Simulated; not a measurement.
# How long does CCSD(T) take for TaNH2OF2?

TaNH2OF2 has 7 atoms, and is taken here with a charge of +1 and with spin multiplicity 2. A run at the CCSD(T)/def2-SVP level (98 basis functions) finished in 2.3 min, on 1 thread of an AMD EPYC 9R45 (Zen 5).

Neighbour distances include: Ta–F 1.88 Å, Ta–O 1.89 Å, Ta–N 1.76 Å, O–H 0.96 Å. Single points, run with an electronic-structure code. Settings: def2-SVP (98 functions); unrestricted; core potential. Hardware for each run: 1 thread of an AMD EPYC 9R45 (Zen 5).

| Method | Energy (hartree) | Correlation energy (hartree) | Wall time | Notes |
| --- | --- | --- | --- | --- |
| BLYP | −387.44627 | – | 13 s |  |
| PBE | −387.19800 | – | 13 s |  |
| r²SCAN | −387.36802 | – | 44 s |  |
| HF | −385.34743 | – | 6.6 s |  |
| MP2 | −386.32247 | −0.97504 | 7.8 s | 4 frozen orbitals |
| CCSD(T) | −386.35460 | −1.00717 | 2.3 min | 4 frozen orbitals |

No ratio to PBE is drawn for r²SCAN, MP2 or CCSD(T), because of different settings or searches for a lower state. MP2 gives 97 % of the correlation energy of CCSD(T).

The CCSD(T) run was launched with `dft run in.yaml --threads 1 --pin off --max-ram 2610MiB --events-out events.jsonl --progress --plain --runs-dir runs`.

Times are wall-clock times, each measured once on a shared host, where other jobs can slow it. The program was a development build of December 2026, and later builds may differ in speed. Unless noted, its times include a search for a lower state from other starts. Results belong to these settings; their convergence is not shown here.
